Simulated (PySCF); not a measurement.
# How long does PBE0 take for C6H10Se?

C6H10Se (SMILES [Se]=CC1CCCC1) has 17 atoms, and is taken here as neutral and with spin multiplicity 1. A TDDFT calculation at the PBE0/def2-SVPD level (241 basis functions) finished in 43 s in PySCF, on 1 thread of an Arm Neoverse V1. Every run below took under a minute.

Neighbour distances: C–Se 1.75 Å, C–C 1.48 to 1.54 Å, C–H 1.09 Å. TDDFT calculations with polarisability, computed with PySCF 2.14.0 (with in-house routines). Settings: def2-SVPD (241 functions); density fitting.
- PBE0 (6 singlets and 2 triplets): 43 s on 1 thread of an Arm Neoverse V1; lowest singlet excitation 2.11 eV, HOMO–LUMO gap 3.77 eV
- mPW1PW91 (3 singlets and 5 triplets; Tamm–Dancoff): 43 s on 1 thread of an Arm Neoverse V2; lowest singlet excitation 2.14 eV, HOMO–LUMO gap 3.78 eV

No ratio is drawn from the two times, since the runs differ in hardware and settings.

Each time is the wall time of a single run on a host shared with other jobs, which makes it rough. The results hold for the settings shown, and need not be converged.
